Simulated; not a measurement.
# What PBE and CCSD(T) cost for Be11

Be11 has 11 atoms, and is taken here with a charge of −1 and with spin multiplicity 2. A run at the CCSD(T)/def2-SVPD level (132 basis functions) finished in 3.9 min, on 4 threads of an Arm Neoverse V1, building on an earlier run. Every run below took under five minutes.

Neighbour distances: Be–Be 2.02 to 2.26 Å. Single points, run with an electronic-structure code. Settings: unrestricted; no search from other starts. Each run used 4 threads of an Arm Neoverse V1.

| Method | Basis | Energy (hartree) | Correlation energy (hartree) | Wall time | Notes |
| --- | --- | --- | --- | --- | --- |
| PBE | def2-TZVPD (242 functions) | −161.86592 | – | 9.5 s | started from an earlier run; also forces |
| r²SCAN | def2-TZVPD (242 functions) | −162.09290 | – | 42 s | started from an earlier run |
| HF | STO-3G (55 functions) | −158.55598 | – | 0.75 s |  |
| B3LYP | def2-TZVPD (242 functions) | −162.18527 | – | 23 s | started from an earlier run |
| PBE0 | def2-TZVPD (242 functions) | −161.91014 | – | 17 s | started from an earlier run |
| ωB97M-V | def2-TZVPD (242 functions) | −162.03030 | – | 1.8 min | started from an earlier run |
| MP2 | def2-TZVPD (242 functions) | −161.70716 | −0.90349 | 12 s | no frozen orbitals; started from an earlier run |
| CCSD(T) | def2-SVPD (132 functions) | −161.15219 | −0.52747 | 3.9 min | no frozen orbitals; started from an earlier run |

No ratio to PBE/def2-TZVPD is drawn for the higher levels, since the runs differ in settings. The highest filled level lies above zero in at least one run, where the extra charge is then held only by the finite basis. ⟨S²⟩ of the unrestricted determinant reaches 1.47, against 0.75 for a pure spin state. The T1 diagnostic reaches 0.058, so coupled cluster is less dependable here than usual.

The CCSD(T)/def2-SVPD run was launched with `dft run in.yaml --threads 4 --pin off --events-out ev --progress --plain --max-ram 4787MiB`.

Times are wall-clock times, each measured once on a shared host, where other jobs can slow it. The times of the program are those of a development build of December 2026. Results belong to these settings; their convergence is not shown here.
